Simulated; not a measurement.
# The cost of calculations on GeSi3H2

GeSi3H2 (SMILES [Si]1#[Ge][SiH]=[SiH]1) has 6 atoms, and is taken here as neutral and with spin multiplicity 1. A run at the CCSD(T)/def2-SVP level (96 basis functions) took 5.7 s, on 1 thread of an Intel Xeon 6975P-C (Granite Rapids). Every run below took under ten seconds.

Neighbour distances: Ge–Si 2.35 to 2.45 Å, Si–Si 2.23 to 2.26 Å, Si–H 1.50 Å. Single points, computed with an electronic-structure code. Hardware for each run: 1 thread of an Intel Xeon 6975P-C (Granite Rapids).

| Method | Basis | Energy (hartree) | Correlation energy (hartree) | HOMO–LUMO gap (eV) | Dipole (D) | Wall time | Notes |
| --- | --- | --- | --- | --- | --- | --- | --- |
| PBE0 | def2-TZVPD (201 functions) | −2946.03057 | – | 3.82 | 1.11 | 9.3 s | also forces |
| MP2 | def2-TZVPP (202 functions) | −2943.84365 | −0.58214 | – | – | 6.6 s | 24 frozen orbitals |
| CCSD(T) | def2-SVP (96 functions) | −2943.24733 | −0.55104 | – | – | 5.7 s | 24 frozen orbitals |

No ratio to PBE0/def2-TZVPD is drawn for MP2/def2-TZVPP or CCSD(T)/def2-SVP, since the runs differ in settings.

Another geometry was used too. Neighbour distances: Ge–Si 2.29 to 2.49 Å, Si–Si 2.25 to 2.28 Å, Si–H 1.47 to 1.49 Å. Single point, computed with an electronic-structure code. Settings: def2-SVP (96 functions); no search from other starts. r²SCAN-D4 took 1.9 s on 1 thread of an Intel Xeon 6975P-C (Granite Rapids). Result: energy −2946.00122 hartree, HOMO–LUMO gap 2.05 eV.

The CCSD(T)/def2-SVP run was launched with `dft run input.yaml --threads 1 --pin off --max-ram 2610MiB --events-out events.jsonl --progress --plain --runs-dir runs`.

Times are wall-clock times, each measured once on a host shared with other jobs, which makes it rough. The times of the program are those of a development build of December 2026. Unless noted, its times include a search for a lower state from other starts. The results hold for the settings shown, and need not be converged.
